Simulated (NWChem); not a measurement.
How long does PBE0 take for B2PH5S?

B2PH5S (SMILES BSBP) has 9 atoms, and is taken here as neutral and with spin multiplicity 1. A run at the PBE0/def2-SVP level (89 basis functions) finished in 44 s in NWChem, on 1 thread of an Intel Xeon Platinum 8259CL (Cascade Lake).

Neighbour distances: B–S 1.77 to 1.80 Å, B–P 1.87 Å, P–H 1.38 Å, B–H 1.17 Å. Single points with forces, computed with NWChem 7.3.0.

Method  Basis                    Energy (hartree)  HOMO–LUMO gap (eV)  Dipole (D)  Wall time  Hardware                                               Notes
SVWN5   def2-SVP (89 functions)  −788.75302        3.38                1.14        29 s       1 thread, Intel Xeon Platinum 8259CL (Cascade Lake)
HF      def2-SVP (89 functions)  −790.30076        11.48               1.07        20 s       1 thread, Intel Xeon Platinum 8259CL (Cascade Lake)
B3LYP   6-31G* (78 functions)    −792.27381        5.18                1.00        39 s       1 thread, Intel Xeon Platinum 8488C (Sapphire Rapids)  Cartesian functions
PBE0    def2-SVP (89 functions)  −791.64912        5.44                0.96        44 s       1 thread, Intel Xeon Platinum 8259CL (Cascade Lake)

On like hardware and at like settings, PBE0/def2-SVP took about 1.5 times as long as SVWN5/def2-SVP. No ratio to SVWN5/def2-SVP is drawn for B3LYP/6-31G*, since the runs differ in hardware and settings.

The PBE0/def2-SVP run was launched with:
    nwchem b2h5ps.nw > b2h5ps.out

Each time is the wall time of a single run on a host shared with other jobs, which makes it rough. Results belong to these settings; their convergence is not shown here.
